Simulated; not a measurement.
# How long does CCSD(T) take for C4H11GaO?

C4H11GaO (SMILES CCCC[O][GaH2]) has 17 atoms, and is taken here as neutral and with spin multiplicity 1. A run at the CCSD(T)/def2-SVP level (157 basis functions) needed 12 s, on 4 threads of an Intel Xeon 6975P-C (Granite Rapids). Every run below took under a minute.

Neighbour distances include: Ga–O 1.79 Å, C–O 1.40 Å, C–C 1.52 Å, Ga–H 1.56 to 1.57 Å. Single points, run with an electronic-structure code. Each run used 4 threads of an Intel Xeon 6975P-C (Granite Rapids).
- PBE0 (def2-SVPD, 229 functions; also forces): 3.6 s; energy −2158.19865 hartree, HOMO–LUMO gap 6.57 eV, dipole 1.04 D
- MP2 (def2-TZVPP, 357 functions; 14 frozen orbitals): 6.0 s; energy −2157.26003 hartree, correlation energy −1.17334 hartree
- CCSD(T) (def2-SVP, 157 functions; 14 frozen orbitals): 12 s; energy −2156.64549 hartree, correlation energy −1.06884 hartree

No ratio to PBE0/def2-SVPD is drawn for MP2/def2-TZVPP or CCSD(T)/def2-SVP, since the runs differ in settings.

Another geometry was used too. Neighbour distances include: Ga–O 1.71 Å, C–O 1.41 Å, C–C 1.52 to 1.53 Å, Ga–H 1.53 to 1.56 Å. Single point, computed with an electronic-structure code. Settings: def2-SVP (157 functions); no search from other starts. r²SCAN-D4 took 1.1 s on 4 threads of an Intel Xeon 6975P-C (Granite Rapids). Result: energy −2158.55578 hartree.

The CCSD(T)/def2-SVP run was launched with `dft run input.yaml --threads 4 --pin off --max-ram 7830MiB --events-out events.jsonl --progress --plain --runs-dir runs`.

Times are wall-clock times, each measured once on a shared host, where other jobs can slow it. The times of the program are those of a development build of December 2026. Unless noted, its times include a search for a lower state from other starts. The results hold for the settings shown, and need not be converged.
